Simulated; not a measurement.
# Cd33Te32 at 2 levels of theory: results, times and hardware

The system is a supercell of composition Cd33Te32 with a charge of +2 per cell. A run at the HSE06 level (65 atoms, 1×1×1 shifted k mesh) took 80 s, on one NVIDIA H100 GPU and 11 threads of an AMD EPYC 7R13 (Zen 3). Every run below took under five minutes.

Cell: 65 atoms, edges of 12.979 Å, angles of 90°, 33.63 Å³ per atom. Single point with forces, populations and analysis of states, run with an electronic-structure code. Settings: plane waves to 420 eV with PAW; a 1×1×1 shifted k mesh; no spin polarisation; symmetry off. HSE06 took 80 s on one NVIDIA H100 GPU and 11 threads of an AMD EPYC 7R13 (Zen 3). Result: gap 1.66 eV, largest force 0.153 eV/Å.

Starting cell: 65 atoms, edges of 12.979 Å, angles of 90°, 33.63 Å³ per atom. Its atoms' positions may differ from those above. Relaxation of the atoms, computed with an electronic-structure code. Further output: populations and fields on a grid. Settings: plane waves to 420 eV with PAW; a 1×1×1 shifted k mesh; no spin polarisation; symmetry off. PBEsol took 26 s on one NVIDIA H100 GPU and 11 threads of an AMD EPYC 7R13 (Zen 3). Result: gap 0.96 eV.

The HSE06 run was launched with `dft run in.yaml --threads 11 --pin off --max-ram 161500MiB --runs-dir r --events-out ev --progress --plain --backend cuda --devices 0, --max-vram 75GiB`.

Times are wall-clock times, each measured once on a shared host, where other jobs can slow it. Other jobs may have used the GPU too. The program was a development build of December 2026, and later builds may differ in speed. Gaps lie between the cell's highest filled and lowest empty level on the k mesh. Results belong to these settings; their convergence is not shown here.
